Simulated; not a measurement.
# How long does PBE0 take for CH2BrSi?

CH2BrSi (SMILES C=[Si-]Br) has 5 atoms, and is taken here with a charge of −1 and with spin multiplicity 3, which need not be its ground state. A run at the PBE0/def2-TZVPD level (155 basis functions) took 23 s, on 1 thread of an Arm Neoverse V1. Every run below took under a minute.

Neighbour distances: Si–Br 2.46 Å, Si–C 1.75 Å, C–H 1.10 Å. Single point, computed with an electronic-structure code. Settings: def2-TZVPD (155 functions); unrestricted. PBE0 took 23 s on 1 thread of an Arm Neoverse V1. Result: energy −2902.46250 hartree.

Another geometry was used too. Neighbour distances: Si–Br 2.72 Å, Si–C 1.77 Å, C–H 1.08 to 1.09 Å. Single point, computed with an electronic-structure code. Settings: def2-SVPD (101 functions); unrestricted; no search from other starts. r²SCAN-D4 took 8.4 s on 1 thread of an Arm Neoverse V1. Result: energy −2902.40189 hartree.

The PBE0/def2-TZVPD run was launched with `dft run input.yaml --threads 1 --pin off --max-ram 2610MiB --events-out events.jsonl --progress --plain --runs-dir runs`.

Each time is the wall time of a single run on a host shared with other jobs, which makes it rough. The program was a development build of December 2026, and later builds may differ in speed. Unless noted, its times include a search for a lower state from other starts. The results hold for the settings shown, and need not be converged.
